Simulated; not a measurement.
# C3H7K: results and run times by method

C3H7K (SMILES C[CH](C)[K]) has 11 atoms, and is taken here as neutral and with spin multiplicity 1. A run at the CCSD(T)/def2-SVP level (101 basis functions) needed 48 s, on 2 threads of an AMD EPYC (Zen 3). Every run below took under a minute.

Neighbour distances: K–C 2.73 Å, C–C 1.52 Å, C–H 1.10 to 1.12 Å. Single points, run with an electronic-structure code. Hardware for each run: 2 threads of an AMD EPYC (Zen 3).
- MP2 (def2-TZVPP, 224 functions; 8 frozen orbitals): 23 s; energy −717.52518 hartree, correlation energy −0.71705 hartree
- CCSD(T) (def2-SVP, 101 functions; 8 frozen orbitals): 48 s; energy −717.17212 hartree, correlation energy −0.56712 hartree

No ratio is drawn from the two times, since the runs differ in settings.

Another geometry was used too. Neighbour distances: K–C 2.75 Å, C–C 1.52 to 1.53 Å, C–H 1.09 to 1.10 Å. Single point, run with an electronic-structure code. Settings: def2-SVP (101 functions); no search from other starts. r²SCAN-D4 took 5.4 s on 2 threads of an AMD EPYC (Zen 3). Result: energy −718.12364 hartree.

The CCSD(T)/def2-SVP run was launched with `dft run input.yaml --threads 2 --pin off --max-ram 4350MiB --events-out events.jsonl --progress --plain --runs-dir runs`.

Times are wall-clock times, each measured once on a shared host, where other jobs can slow it. The program was a development build of December 2026, and later builds may differ in speed. Unless noted, its times include a search for a lower state from other starts. The results hold for the settings shown, and need not be converged.
